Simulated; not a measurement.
# C2H9ClOSi3: results and run times by method

C2H9ClOSi3 (SMILES [SiH3]O[SiH2]C=C([SiH3])Cl) has 16 atoms, and is taken here as neutral and with spin multiplicity 1. A run at the r²SCAN-D4/def2-SVP level (159 basis functions) needed 2.8 s, on 4 threads of an Arm Neoverse V1. Every run below took under ten seconds.

Neighbour distances include: C–Cl 1.75 Å, Si–O 1.62 Å, Si–C 1.88 to 1.89 Å, C–C 1.33 Å. Single points, run with an electronic-structure code. Each one ran with 4 threads of an Arm Neoverse V1.

| Method | Basis | Energy (hartree) | Wall time | Notes |
| --- | --- | --- | --- | --- |
| r²SCAN-D4 | def2-SVP (159 functions) | −1484.83952 | 2.8 s | no search from other starts |
| HF | STO-3G (60 functions) | −1465.30109 | 0.30 s |  |

No cost ratio is given, since the runs differ in settings.

The r²SCAN-D4/def2-SVP run was launched with `dft run input.yaml --threads 4 --pin off --max-ram 7830MiB --events-out events.jsonl --progress --plain --runs-dir runs`.

Times are wall-clock times, each measured once on a host shared with other jobs, which makes it rough. The times of the program are those of a development build of December 2026. Unless noted, its times include a search for a lower state from other starts. The results hold for the settings shown, and need not be converged.
